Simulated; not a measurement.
What r²SCAN and CCSD(T) cost for C6H6OSe

C6H6OSe (SMILES Cc1cc(C=O)c[se]1) has 14 atoms, and is taken here as neutral and with spin multiplicity 1. A run at the CCSD(T)/def2-SVP level (160 basis functions) needed 2.1 min, on 2 threads of an Intel Xeon at 2.7 GHz. Every run below took under five minutes.

Neighbour distances: C–Se 1.86 to 1.90 Å, C–O 1.21 Å, C–C 1.36 to 1.50 Å, C–H 1.09 to 1.12 Å. Single points, computed with an electronic-structure code. Hardware for each run: 2 threads of an Intel Xeon at 2.7 GHz.

Method   Basis                       Energy (hartree)  Correlation energy (hartree)  Wall time  Notes
MP2      def2-TZVPP (349 functions)  −2706.95719       −1.46302                      41 s       16 frozen orbitals
CCSD(T)  def2-SVP (160 functions)    −2706.14740       −1.29652                      2.1 min    16 frozen orbitals

No ratio is drawn from the two times, since the runs differ in settings.

Another geometry was used too. Neighbour distances: C–Se 1.84 to 1.89 Å, C–O 1.21 Å, C–C 1.35 to 1.49 Å, C–H 1.08 to 1.11 Å. Single point, computed with an electronic-structure code. Settings: def2-SVP (160 functions); no search from other starts. r²SCAN-D4 took 4.5 s on 2 threads of an Intel Xeon at 2.7 GHz. Result: energy −2708.30994 hartree, HOMO–LUMO gap 3.47 eV.

The CCSD(T)/def2-SVP run was launched with:
    dft run input.yaml --threads 2 --pin off --max-ram 5220MiB --events-out events.jsonl --progress --plain --runs-dir runs

Each time is the wall time of a single run on a host shared with other jobs, which makes it rough. The times of the program are those of a development build of December 2026. Unless noted, its times include a search for a lower state from other starts. The results hold for the settings shown, and need not be converged.
